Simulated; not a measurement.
Si3H3 at 2 levels of theory: results, times and hardware

Si3H3 has 6 atoms, and is taken here with a charge of −1 and with spin multiplicity 1. A run at the CCSD(T)/def2-SVPD level (96 basis functions) finished in 15 s, on 1 thread of an AMD EPYC (Zen 3). Every run below took under a minute.

Neighbour distances: Si–Si 2.13 to 2.34 Å, Si–H 1.54 to 1.74 Å. Single points, run with an electronic-structure code. Hardware for each run: 1 thread of an AMD EPYC (Zen 3).

Method   Basis                        Energy (hartree)  Correlation energy (hartree)  Wall time  Notes
MP2      def2-TZVPPD (195 functions)  −868.84856        −0.37249                      16 s       15 frozen orbitals
CCSD(T)  def2-SVPD (96 functions)     −868.55978        −0.38123                      15 s       15 frozen orbitals

No cost ratio is given, since the runs differ in settings.

The CCSD(T)/def2-SVPD run was launched with:
    dft run input.yaml --threads 1 --pin off --max-ram 2610MiB --events-out events.jsonl --progress --plain --runs-dir runs

Each time is the wall time of a single run on a shared host, where other jobs can slow it. The program was a development build of December 2026, and later builds may differ in speed. Unless noted, its times include a search for a lower state from other starts. The results hold for the settings shown, and need not be converged.
